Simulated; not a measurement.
# C3H6BNO3 at 2 levels of theory: results, times and hardware

C3H6BNO3 (SMILES O=C(O)CC#[N+][BH2-]O) has 14 atoms, and is taken here as neutral and with spin multiplicity 1. A run at the r²SCAN-D4/def2-SVP level (142 basis functions) needed 1.8 s, on 4 threads of an Arm Neoverse V1.

Neighbour distances include: C–O 1.19 to 1.33 Å, C–N 1.15 Å, B–O 1.42 Å, C–C 1.43 to 1.54 Å. Single points, run with an electronic-structure code. Each run used 4 threads of an Arm Neoverse V1.

| Method | Basis | Energy (hartree) | Wall time | Notes |
| --- | --- | --- | --- | --- |
| r²SCAN-D4 | def2-SVP (142 functions) | −422.67180 | 1.8 s | no search from other starts |
| HF | STO-3G (46 functions) | −415.31173 | 0.18 s |  |

No cost ratio is given, since the runs differ in settings.

The r²SCAN-D4/def2-SVP run was launched with `dft run input.yaml --threads 4 --pin off --max-ram 7830MiB --events-out events.jsonl --progress --plain --runs-dir runs`.

Times are wall-clock times, each measured once on a shared host, where other jobs can slow it. The program was a development build of December 2026, and later builds may differ in speed. Unless noted, its times include a search for a lower state from other starts. The results hold for the settings shown, and need not be converged.
